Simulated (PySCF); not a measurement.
# C2H3BClF: results and run times by method

C2H3BClF (SMILES FBC=CCl) has 8 atoms, and is taken here as neutral and with spin multiplicity 1. A run at the CCSD/cc-pVDZ level (89 basis functions) needed 23 s in PySCF, on 1 thread of an Arm Neoverse V1.

Neighbour distances include: C–Cl 1.70 Å, B–F 1.32 Å, C–C 1.34 Å, B–C 1.55 Å. Single points, run with PySCF 2.14.0. Each one ran with 1 thread of an Arm Neoverse V1.

| Method | Basis | Energy (hartree) | Correlation energy (hartree) | HOMO–LUMO gap (eV) | Dipole (D) | Wall time | Notes |
| --- | --- | --- | --- | --- | --- | --- | --- |
| PBE | def2-TZVP (179 functions) | −662.60499 | – | 3.91 | 1.93 | 1.9 min | also forces |
| HF | def2-SVP (89 functions) | −660.83421 | – | 12.16 | 2.41 | 5.7 s | also forces |
| B3LYP | 6-31G* (85 functions) | −662.93600 | – | 5.67 | 1.99 | 31 s | Cartesian functions; also forces |
| PBE0 | def2-SVP (89 functions) | −662.26201 | – | 5.99 | 2.02 | 29 s | also forces |
| B2PLYP | def2-SVP (89 functions) | −662.30027 | – | – | – | 21 s | 9 frozen orbitals |
| MP2 | STO-3G (32 functions) | −653.74337 | −0.18605 | – | – | 1.9 s | 9 frozen orbitals; also forces |
| CCSD | cc-pVDZ (89 functions) | −661.85291 | −0.70245 | – | – | 23 s | 9 frozen orbitals |

With matching settings and hardware, PBE0/def2-SVP took about 5.2 times as long as HF/def2-SVP. No ratio to HF/def2-SVP is drawn for the other higher levels, since the runs differ in settings.

The CCSD/cc-pVDZ run was launched with `OMP_NUM_THREADS=1 python job.py`.

Each time is the wall time of a single run on a host shared with other jobs, which makes it rough. The results hold for the settings shown, and need not be converged.
